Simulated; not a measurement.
CH6O4Ti: results and run times by method

CH6O4Ti has 12 atoms, and is taken here with a charge of +1 and with spin multiplicity 2. A run at the PBE0-DH/6-31G* level (116 basis functions) finished in 42 s, on 4 threads of an Arm Neoverse V2. Every run below took under a minute.

Neighbour distances: Ti–O 1.77 to 1.81 Å, C–O 1.39 Å, O–H 0.96 Å, C–H 1.09 to 1.10 Å. Single points with forces, computed with an electronic-structure code. Settings: 6-31G* (116 functions). Hardware for each run: 4 threads of an Arm Neoverse V2.

Method   Energy (hartree)  Wall time  Notes
B3LYP    −1191.86304       4.2 s      restricted open-shell; no search from other starts
PBE0-DH  −1191.16754       42 s       10 frozen orbitals; unrestricted

No ratio is drawn from the two times, since the runs differ in settings.

The PBE0-DH run was launched with:
    dft run in.yaml --threads 4 --pin off --events-out ev --progress --plain --max-ram 11315MiB

Times are wall-clock times, each measured once on a shared host, where other jobs can slow it. The times of the program are those of a development build of December 2026. Unless noted, its times include a search for a lower state from other starts. The results hold for the settings shown, and need not be converged.
